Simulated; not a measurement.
# CaH4Se2O9: results and run times by method

The system is a periodic cell of composition CaH4Se2O9. A run at the r²SCAN level (64 atoms, 4×2×3 k mesh) finished in 13 min, on 1 thread of an Intel Xeon Platinum 8488C (Sapphire Rapids).

Cell: 64 atoms, space group P2_1/c, edges of 5.911, 15.454 and 8.334 Å, angles of 90°, 92.1° and 90°, 11.89 Å³ per atom. Single points with forces, stress, populations and field gradients, run with an electronic-structure code. Settings: a 4×2×3 k mesh; no spin polarisation. Hardware for each run: 1 thread of an Intel Xeon Platinum 8488C (Sapphire Rapids).

| Method | Basis | Gap (eV) | Pressure (GPa) | Largest force (eV/Å) | Wall time |
| --- | --- | --- | --- | --- | --- |
| PBE | PAW, 420 eV | 3.36 | −1.0 | 0.355 | 3.6 min |
| r²SCAN | PAW, 500 eV | 3.97 | −5.9 | 1.095 | 13 min |

No cost ratio is given, since the runs differ in settings.

The r²SCAN run was launched with `dft run input.yaml --threads 1 --pin off --max-ram 3072MiB --backend cpu --events-out ev --progress --plain --runs-dir out`.

Times are wall-clock times, each measured once on a host shared with other jobs, which makes it rough. The program was a development build of December 2026, and later builds may differ in speed. Gaps are read on the k mesh, which can miss the band edges. The results hold for the settings shown, and need not be converged.
